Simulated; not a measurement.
# The cost of calculations on C3H8BNSi

C3H8BNSi (SMILES BC[SiH2]N=C=C) has 14 atoms, and is taken here as neutral and with spin multiplicity 1. A run at the CCSD(T)/def2-TZVPP level (309 basis functions) needed 19 min, on 4 threads of an Arm Neoverse V1.

Neighbour distances include: Si–N 1.74 Å, Si–C 1.88 Å, C–N 1.21 Å, C–C 1.31 Å. Single points, run with an electronic-structure code. Hardware for each run: 4 threads of an Arm Neoverse V1.

| Method | Basis | Energy (hartree) | Correlation energy (hartree) | HOMO–LUMO gap (eV) | Dipole (D) | Wall time | Notes |
| --- | --- | --- | --- | --- | --- | --- | --- |
| PBE-D4 | def2-TZVPP (309 functions) | −487.86152 | – | 3.12 | 1.58 | 3.8 s | also forces |
| r²SCAN-D4 | def2-TZVPP (309 functions) | −488.13207 | – | 3.69 | 1.56 | 6.5 s | also forces |
| B3LYP-D4 | def2-TZVPP (309 functions) | −488.33204 | – | 4.81 | 1.55 | 7.5 s | also forces |
| PBE0-D4 | def2-TZVPP (309 functions) | −487.91282 | – | 5.22 | – | 4.4 s |  |
| ωB97X-V | def2-TZVPP (309 functions) | −488.17187 | – | 9.63 | – | 11 s |  |
| B2PLYP | def2-TZVPP (309 functions) | −487.97810 | – | – | – | 8.5 s | 10 frozen orbitals |
| MP2 | def2-QZVPP (595 functions) | −487.36922 | −0.96080 | – | – | 41 s | 10 frozen orbitals |
| CCSD(T) | def2-TZVPP (309 functions) | −487.38694 | −0.99658 | – | – | 19 min | 10 frozen orbitals |

At the same numerical settings on the same kind of machine, r²SCAN-D4/def2-TZVPP took about 1.7 times as long as PBE-D4/def2-TZVPP, and B3LYP-D4/def2-TZVPP about 2.0 times. No ratio to PBE-D4/def2-TZVPP is drawn for the other higher levels, since the runs differ in settings.

The CCSD(T)/def2-TZVPP run was launched with `dft run in.yaml --threads 4 --pin off --events-out ev --progress --plain --max-ram 10444MiB`.

Each time is the wall time of a single run on a host shared with other jobs, which makes it rough. The program was a development build of December 2026, and later builds may differ in speed. Unless noted, its times include a search for a lower state from other starts. The results hold for the settings shown, and need not be converged.
